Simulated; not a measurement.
How long does CCSD(T) take for C2H5O?

C2H5O has 8 atoms, and is taken here with a charge of −1 and with spin multiplicity 1. A run at the CCSD(T)/def2-TZVPPD level (199 basis functions) needed 41 s, on 2 threads of an Intel Xeon Platinum 8488C (Sapphire Rapids). Every run below took under a minute.

Neighbour distances: C–O 1.52 to 1.54 Å, O–H 0.96 Å, C–H 1.10 to 1.11 Å. Single points, run with an electronic-structure code. Settings: def2-TZVPPD (199 functions). Each run used 2 threads of an Intel Xeon Platinum 8488C (Sapphire Rapids).

Method     Energy (hartree)  Correlation energy (hartree)  HOMO–LUMO gap (eV)  Wall time  Notes
PBE-D4     −154.13460        –                             –                   1.4 s
r²SCAN-D4  −154.22809        –                             –                   2.3 s
B3LYP-D4   −154.33722        –                             –                   1.8 s
PBE0-D4    −154.13760        –                             3.82                1.7 s
ωB97M-V    −154.25027        –                             –                   4.8 s
CCSD(T)    −154.01741        −0.66904                      –                   41 s       3 frozen orbitals

On like hardware and at like settings, r²SCAN-D4 took about 1.6 times as long as PBE-D4, ωB97M-V about 3.3 times and CCSD(T) about 28 times. The highest filled level lies above zero in at least one run, where the extra charge is then held only by the finite basis.

The CCSD(T) run was launched with:
    dft run in.yaml --threads 2 --pin off --events-out ev --progress --plain --max-ram 4352MiB

Times are wall-clock times, each measured once on a host shared with other jobs, which makes it rough. The times of the program are those of a development build of December 2026. Unless noted, its times include a search for a lower state from other starts. The results hold for the settings shown, and need not be converged.
